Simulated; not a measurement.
# Rb4: results and run times by method

Rb4 has 4 atoms, and is taken here with a charge of −1 and with spin multiplicity 2. A run at the CCSD(T)/def2-TZVPD level (132 basis functions) finished in 2.0 min, on 4 threads of an Arm Neoverse V1, building on an earlier run. Every run below took under five minutes.

Neighbour distances: Rb–Rb 4.80 to 4.97 Å. Single points, run with an electronic-structure code. Settings: unrestricted; no search from other starts. Each one ran with 4 threads of an Arm Neoverse V1.

| Method | Basis | Energy (hartree) | Correlation energy (hartree) | Wall time | Notes |
| --- | --- | --- | --- | --- | --- |
| PBE | def2-TZVPD (132 functions) | −96.40833 | – | 9.5 s | core potential; started from an earlier run |
| r²SCAN | def2-TZVPD (132 functions) | −96.45349 | – | 12 s | core potential; started from an earlier run |
| HF | STO-3G (88 functions) | −11630.13096 | – | 2.1 s |  |
| B3LYP | def2-TZVPD (132 functions) | −96.45959 | – | 11 s | core potential; started from an earlier run |
| HSE06 | def2-TZVPD (132 functions) | −96.39716 | – | 12 s | core potential; started from an earlier run |
| PBE0 | def2-TZVPD (132 functions) | −96.40029 | – | 15 s | core potential; started from an earlier run |
| RPA@PBE | def2-TZVPD (132 functions) | −95.76238 | −0.55914 | 7.0 s | no frozen orbitals; core potential; started from an earlier run |
| CCSD(T) | def2-TZVPD (132 functions) | −95.58662 | −0.35616 | 2.0 min | no frozen orbitals; core potential; started from an earlier run |

No ratio to PBE/def2-TZVPD is drawn for the higher levels, because of different settings or a start from an earlier run. The highest filled level lies above zero in at least one run, where the extra charge is then held only by the finite basis. ⟨S²⟩ of the unrestricted determinant reaches 1.96, against 0.75 for a pure spin state. The T1 diagnostic reaches 0.062, so coupled cluster is less dependable here than usual.

The CCSD(T)/def2-TZVPD run was launched with `dft run in.yaml --threads 4 --pin off --events-out ev --progress --plain --max-ram 3916MiB`.

Times are wall-clock times, each measured once on a host shared with other jobs, which makes it rough. The program was a development build of December 2026, and later builds may differ in speed. Results belong to these settings; their convergence is not shown here.
